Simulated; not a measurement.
# C3H9AlO: results and run times by method

C3H9AlO has 14 atoms, and is taken here with a charge of +1 and with spin multiplicity 2. A run at the PBE0-D4/def2-TZVP level (215 basis functions) took 17 s, on 2 threads of an AMD EPYC 7R13 (Zen 3).

Neighbour distances include: Al–O 1.70 Å, C–O 1.41 Å, C–C 1.52 Å, Al–H 1.58 to 1.59 Å. Single points, computed with an electronic-structure code. Settings: def2-TZVP (215 functions); unrestricted; no search from other starts. Each one ran with 2 threads of an AMD EPYC 7R13 (Zen 3).

| Method | Energy (hartree) | Wall time | Notes |
| --- | --- | --- | --- |
| PBE-D4 | −436.77777 | 5.5 s | started from an earlier run |
| CAM-B3LYP-D4 | −437.05968 | 18 s | started from an earlier run |
| PBE0-D4 | −436.80847 | 17 s |  |

No ratio to PBE-D4 is drawn for CAM-B3LYP-D4 or PBE0-D4, because of different settings or a start from an earlier run.

The starting geometry is the same as above. Geometry optimisation, run with an electronic-structure code. Settings: def2-SVP (119 functions); unrestricted; no search from other starts. r²SCAN-D4 took 43 s on 2 threads of an AMD EPYC 7R13 (Zen 3). Result: energy −436.72485 hartree.

The PBE0-D4/def2-TZVP run was launched with `dft run in.yaml --threads 2 --pin off --events-out ev --progress --plain --max-ram 22528MiB --backend cpu`.

Times are wall-clock times, each measured once on a host shared with other jobs, which makes it rough. The program was a development build of December 2026, and later builds may differ in speed. Results belong to these settings; their convergence is not shown here.
